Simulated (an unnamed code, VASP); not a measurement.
# NaAlF4 at 2 levels of theory: results, times and hardware

The system is a crystal of composition NaAlF4. A relaxation of cell and atoms at the r²SCAN+rVV10 level (6 atoms, 8×8×4 k mesh) needed 29 s in the unnamed code, on 2 threads of an AMD EPYC 7R13 (Zen 3).

Starting cell: 6 atoms, space group P4/mmm, edges of 3.363, 3.363 and 5.376 Å, angles of 90°, 10.13 Å³ per atom. Relaxation of cell and atoms, run with the unnamed code. Settings: plane waves to 500 eV with PAW; an 8×8×4 k mesh; no spin polarisation. r²SCAN+rVV10 took 29 s on 2 threads of an AMD EPYC 7R13 (Zen 3). Result: relaxed volume 9.88 Å³/atom, gap 5.96 eV.

Starting cell: 6 atoms, space group P4/mmm, edges of 3.618, 3.618 and 6.164 Å, angles of 90°, 13.45 Å³ per atom. Relaxation of cell and atoms, computed with VASP 6.6.1. Settings: plane waves to 600 eV with PAW (Al, F, Na_pv); a 6×6×4 k mesh; no spin polarisation; PBE-D3(BJ) with 1 MPI rank on an Intel Xeon Platinum 8559C (Emerald Rapids). Result: relaxed volume 13.16 Å³/atom, gap 5.87 eV.

The r²SCAN+rVV10 run was launched with `dft run input.yaml --threads 2 --pin off --max-ram 20275MiB --backend cpu --events-out ev --progress --plain --runs-dir out`.

Each time is the wall time of a single run on a shared host, where other jobs can slow it. The unnamed code was a development build of December 2026, and later builds may differ in speed. Gaps are read on the k mesh, which can miss the band edges. The results hold for the settings shown, and need not be converged.
